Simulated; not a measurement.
# How long does PBE0 take for CdB9?

CdB9 has 10 atoms, and is taken here as neutral and with spin multiplicity 2. A run at the PBE0-D4/def2-TZVP level (319 basis functions) needed 26 s, on 6 threads of an AMD EPYC, building on an earlier run. Every run below took under a minute.

Neighbour distances: Cd–B 2.16 Å, B–B 1.55 to 2.05 Å. Single points, computed with an electronic-structure code. Settings: def2-TZVP (319 functions); unrestricted; no search from other starts; core potential; started from an earlier run. Each one ran with 6 threads of an AMD EPYC.

| Method | Energy (hartree) | Dipole (D) | Wall time | Notes |
| --- | --- | --- | --- | --- |
| PBE-D4 | −390.93358 | 7.63 | 11 s | also forces |
| r²SCAN-D4 | −391.17715 | – | 19 s |  |
| PBE0-D4 | −390.94413 | – | 26 s |  |

No ratio to PBE-D4 is drawn for r²SCAN-D4 or PBE0-D4, since the runs differ in settings.

The PBE0-D4 run was launched with `dft run in.yaml --threads 6 --pin off --events-out ev --progress --plain --max-ram 7833MiB`.

Times are wall-clock times, each measured once on a host shared with other jobs, which makes it rough. The times of the program are those of a development build of December 2026. Results belong to these settings; their convergence is not shown here.
